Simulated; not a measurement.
# CH6GaSi at 2 levels of theory: results, times and hardware

CH6GaSi has 9 atoms, and is taken here with a charge of −1 and with spin multiplicity 1. A run at the PBE0/def2-TZVPD level (188 basis functions) took 1.6 s, on 2 threads of an Intel Xeon 6975P-C (Granite Rapids). Every run below took under ten seconds.

Neighbour distances: Ga–Si 2.45 Å, Ga–C 1.99 Å, Si–H 1.50 Å, C–H 1.10 Å. Single point, computed with an electronic-structure code. Settings: def2-TZVPD (188 functions); no search from other starts. PBE0 took 1.6 s on 2 threads of an Intel Xeon 6975P-C (Granite Rapids). Result: energy −2255.64173 hartree.

Another geometry was used too. Neighbour distances: Ga–Si 2.45 Å, Ga–C 1.99 Å, Si–H 1.49 Å, C–H 1.09 Å. Single point with forces, run with an electronic-structure code. Settings: def2-TZVP (152 functions). ωB97X-V took 5.0 s on 4 threads of an Intel Xeon Platinum 8175M (Skylake). Result: energy −2255.82369 hartree.

The PBE0/def2-TZVPD run was launched with `dft run input.yaml --threads 2 --pin off --max-ram 4350MiB --events-out events.jsonl --progress --plain --runs-dir runs`.

Each time is the wall time of a single run on a host shared with other jobs, which makes it rough. The times of the program are those of a development build of December 2026. Unless noted, its times include a search for a lower state from other starts. The results hold for the settings shown, and need not be converged.
